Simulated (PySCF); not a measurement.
Timings for C13H19NOSi: PBE, B3LYP and more

C13H19NOSi (SMILES CC(C)(C)[Si](C)(C)Oc1ccc(C#N)cc1) has 35 atoms, and is taken here as neutral and with spin multiplicity 1. An NMR calculation at the B3LYP/pcSseg-1 level (374 basis functions) took 4.1 min in PySCF, on 1 thread of an Intel Xeon at 2.3 GHz. Every run below took under ten minutes.

Neighbour distances include: Si–O 1.65 Å, Si–C 1.91 to 1.92 Å, C–O 1.34 Å, C–N 1.15 Å. NMR calculations, computed with PySCF 2.14.0 (with in-house routines). Settings: pcSseg-1 (374 functions); density fitting. Each one ran with 1 thread of an Intel Xeon at 2.3 GHz.

Method  Mean C shielding (ppm)  Mean H shielding (ppm)  HOMO–LUMO gap (eV)  Wall time
PBE     104.6                   29.48                   4.01                5.2 min
B3LYP   102.5                   29.69                   5.47                4.1 min
PBE0    108.0                   29.54                   5.85                4.1 min

With matching settings and hardware, PBE0 took about 0.79 times as long as PBE. A ratio under one can come from fewer iterations or a quieter host.

Each time is the wall time of a single run on a shared host, where other jobs can slow it. Results belong to these settings; their convergence is not shown here.
